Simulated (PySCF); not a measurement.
# How long does PBE0 take for C6H12O?

C6H12O (SMILES CC(C)(O)C1CC1) has 19 atoms, and is taken here as neutral and with spin multiplicity 1. An NMR calculation at the PBE0/pcSseg-1 level (179 basis functions) took 20 s in PySCF, on 1 thread of an Arm Neoverse V2. Every run below took under a minute.

Neighbour distances: C–O 1.42 Å, C–C 1.50 to 1.53 Å, O–H 0.96 Å, C–H 1.09 to 1.10 Å. NMR calculation, run with PySCF 2.14.0 (with in-house routines). Settings: pcSseg-1 (179 functions); density fitting. PBE0 took 20 s on 1 thread of an Arm Neoverse V2. Result: mean C shielding 158.8 ppm, mean H shielding 30.60 ppm, HOMO–LUMO gap 8.97 eV.

The geometry is the same as above. Single point, run with PySCF 2.14.0 (with in-house routines). Settings: ma-def2-SVP (186 functions); density fitting. ωB97X-D3(BJ) took 12 s on 1 thread of an Arm Neoverse V2. Result: energy −311.00200 hartree, HOMO–LUMO gap 11.90 eV, dipole 1.79 D.

Each time is the wall time of a single run on a shared host, where other jobs can slow it. Results belong to these settings; their convergence is not shown here.
